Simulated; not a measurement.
# RuPd3: results and run times by method

The system is a crystal of composition RuPd3. A relaxation of cell and atoms at the r²SCAN level (4 atoms, 12×12×12 k mesh) finished in 89 s, on 1 thread of an Arm Neoverse V2. Every run below took under five minutes.

Starting cell: 4 atoms, space group Pm-3m, edges of 3.874 Å, angles of 90°, 14.53 Å³ per atom. Relaxation of cell and atoms, computed with an electronic-structure code. Settings: plane waves to 500 eV with PAW; a 12×12×12 k mesh; no spin polarisation. r²SCAN took 89 s on 1 thread of an Arm Neoverse V2. Result: relaxed volume 14.51 Å³/atom, no gap.

Starting cell: 4 atoms, space group Pm-3m, edges of 3.847 Å, angles of 90°, 14.24 Å³ per atom. Relaxation of cell and atoms, run with an electronic-structure code. Settings: plane waves to 420 eV with PAW; a 12×12×12 k mesh; no spin polarisation. PBEsol took 21 s on 1 thread of an Intel Xeon 6975P-C (Granite Rapids). Result: relaxed volume 14.21 Å³/atom, no gap.

The r²SCAN run was launched with `dft run input.yaml --threads 1 --pin off --max-ram 2560MiB --backend cpu --events-out ev --progress --plain --runs-dir out`.

Times are wall-clock times, each measured once on a host shared with other jobs, which makes it rough. The program was a development build of December 2026, and later builds may differ in speed. Results belong to these settings; their convergence is not shown here.
